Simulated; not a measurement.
# Hf18AlH2O37Cl3: results and run times by method

The system is a slab of composition Hf18AlH2O37Cl3. A run at the HSE06-D3(BJ) level (61 atoms, 1×1×1 k mesh) took 20 s, on one NVIDIA H100 GPU and 4 threads of an AMD EPYC 7R13 (Zen 3). Every run below took under a minute.

Cell: 61 atoms, edges of 10.776, 10.776 and 19.899 Å, angles of 90°, 90° and 60°. Single points, run with an electronic-structure code. Settings: a 1×1×1 k mesh; no spin polarisation. Each run used one NVIDIA H100 GPU and 4 threads of an AMD EPYC 7R13 (Zen 3).

| Method | Basis | Gap (eV) | Largest force (eV/Å) | Wall time | Notes |
| --- | --- | --- | --- | --- | --- |
| PBE-D3(BJ) | PAW, 420 eV | 3.18 | 1.281 | 3.1 s | also forces |
| r²SCAN+rVV10 | PAW, 500 eV | 3.62 | 1.352 | 12 s | also forces |
| HSE06-D3(BJ) | PAW, 420 eV | 4.65 | – | 20 s |  |

No ratio to PBE-D3(BJ) is drawn for r²SCAN+rVV10 or HSE06-D3(BJ), since the runs differ in settings. From PBE-D3(BJ) to HSE06-D3(BJ) the gap goes from 3.18 to 4.65 eV. The forces show that the atoms are well away from equilibrium.

Each time is the wall time of a single run on a host shared with other jobs, which makes it rough. Other jobs may have used the GPU too. The times of the program are those of a development build of December 2026. Gaps lie between the cell's highest filled and lowest empty level on the k mesh. Results belong to these settings; their convergence is not shown here.
